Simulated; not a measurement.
# WNH9: results and run times by method

WNH9 has 11 atoms, and is taken here as neutral and with spin multiplicity 1. A geometry optimisation at the PBE0/def2-SVP level (91 basis functions) needed 66 s, on 2 threads of an Arm Neoverse N1.

Neighbour distances at the start: W–H 1.66 to 1.72 Å, N–H 1.02 to 1.04 Å. No bond of normal length joins WH6 and NH3, which come within 1.87 Å. Geometry optimisation, computed with an electronic-structure code. Settings: def2-SVP (91 functions); core potential. PBE0 took 66 s on 2 threads of an Arm Neoverse N1. Result: energy −127.01534 hartree, dipole 5.42 D.

Neighbour distances at the start: W–H 1.67 to 1.72 Å, N–H 1.03 to 1.05 Å. No bond of normal length joins WH6 and NH3, which come within 1.87 Å. Geometry optimisation, computed with an electronic-structure code. Settings: def2-SVP (91 functions); core potential. PBE took 43 s on 2 threads of an Arm Neoverse V1. Result: energy −127.06096 hartree, dipole 5.43 D.

The PBE0 run was launched with `dft run input.yaml --threads 2 --pin off --max-ram 3072MiB --backend cpu --events-out ev --progress --plain --runs-dir out`.

Each time is the wall time of a single run on a shared host, where other jobs can slow it. The times of the program are those of a development build of December 2026. Unless noted, its times include a search for a lower state from other starts. The results hold for the settings shown, and need not be converged.
